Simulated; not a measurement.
# What BLYP and CCSD(T) cost for NbNHCl3

NbNHCl3 (SMILES [NH]=[Nb]([Cl])([Cl])[Cl]) has 6 atoms, and is taken here as neutral and with spin multiplicity 1. A run at the CCSD(T)/def2-TZVPP level (227 basis functions) finished in 3.4 min, on 4 threads of an Arm Neoverse V1. Every run below took under five minutes.

Neighbour distances: Nb–Cl 2.28 Å, Nb–N 1.72 Å, N–H 1.01 Å. Single points, computed with an electronic-structure code. Settings: core potential. Each one ran with 4 threads of an Arm Neoverse V1.

| Method | Basis | Energy (hartree) | Correlation energy (hartree) | HOMO–LUMO gap (eV) | Dipole (D) | Wall time | Notes |
| --- | --- | --- | --- | --- | --- | --- | --- |
| BLYP-D4 | def2-TZVPP (227 functions) | −1493.22745 | – | 3.87 | – | 2.9 s |  |
| revPBE-D4 | def2-TZVPP (227 functions) | −1493.05188 | – | 3.94 | – | 2.6 s |  |
| B97M-V | def2-TZVPP (227 functions) | −1492.89306 | – | 4.36 | – | 12 s |  |
| r²SCAN-D4 | def2-TZVPP (227 functions) | −1493.16842 | – | 4.28 | 1.49 | 6.5 s | also forces |
| HF | def2-SVP (104 functions) | −1489.62372 | – | – | 1.72 | 0.85 s | also forces |
| HSE06-D4 | def2-TZVPP (227 functions) | −1492.69444 | – | 5.24 | – | 4.6 s |  |
| PBE0-D4 | def2-TZVPP (227 functions) | −1492.72084 | – | 6.01 | – | 4.1 s |  |
| ωB97X-V | def2-TZVPP (227 functions) | −1492.97321 | – | 10.47 | – | 11 s |  |
| PBE-QIDH | def2-TZVPP (227 functions) | −1492.40133 | – | – | – | 7.0 s | 16 frozen orbitals |
| MP2 | def2-QZVPP (378 functions) | −1491.60478 | −1.37619 | – | – | 16 s | 16 frozen orbitals |
| RPA@PBE | def2-TZVPP (227 functions) | −1491.99742 | −1.89499 | – | – | 6.0 s | 16 frozen orbitals |
| CCSD(T) | def2-TZVPP (227 functions) | −1491.51302 | −1.33003 | – | – | 3.4 min | 16 frozen orbitals |

On like hardware and at like settings, PBE-QIDH/def2-TZVPP took about 2.5 times as long as BLYP-D4/def2-TZVPP, RPA@PBE/def2-TZVPP about 2.1 times and CCSD(T)/def2-TZVPP about 71 times. No ratio to BLYP-D4/def2-TZVPP is drawn for r²SCAN-D4/def2-TZVPP or MP2/def2-QZVPP, since the runs differ in settings.

The CCSD(T)/def2-TZVPP run was launched with `dft run in.yaml --threads 4 --pin off --events-out ev --progress --plain --max-ram 10444MiB`.

Each time is the wall time of a single run on a host shared with other jobs, which makes it rough. The program was a development build of December 2026, and later builds may differ in speed. Unless noted, its times include a search for a lower state from other starts. The results hold for the settings shown, and need not be converged.
